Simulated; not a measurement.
# What ωB97 and PBE-QIDH cost for CH6FGaSi

CH6FGaSi (SMILES C[SiH2][GaH][F]) has 10 atoms, and is taken here as neutral and with spin multiplicity 3, which need not be its ground state. A run at the PBE-QIDH/6-31G level (70 basis functions) finished in 7.5 s, on 4 threads of an Arm Neoverse V1.

Neighbour distances include: Ga–Si 2.38 Å, Ga–F 1.76 Å, Si–C 1.89 Å, Ga–H 1.55 Å. The geometry need not be a minimum. Single point with forces, computed with an electronic-structure code. Settings: def2-SVP (108 functions); unrestricted. ωB97 took 7.5 s on 4 threads of an Arm Neoverse V1. Result: energy −2355.45448 hartree, dipole 4.63 D.

Another geometry was used too. Neighbour distances include: Ga–Si 2.57 Å, Ga–F 1.51 Å, Si–C 2.03 Å, Ga–H 1.52 Å. No bond of normal length joins CH5FGaSi and H, which come within 1.85 Å. The geometry need not be a minimum. Single point with forces, computed with an electronic-structure code. Settings: 6-31G (70 functions); unrestricted. PBE-QIDH (16 frozen orbitals) took 7.5 s on 4 threads of an Arm Neoverse V1. Result: energy −2354.10009 hartree.

The PBE-QIDH/6-31G run was launched with `dft run in.yaml --threads 4 --pin off --events-out ev --progress --plain --max-ram 10444MiB`.

Each time is the wall time of a single run on a host shared with other jobs, which makes it rough. The times of the program are those of a development build of December 2026. Unless noted, its times include a search for a lower state from other starts. The results hold for the settings shown, and need not be converged.
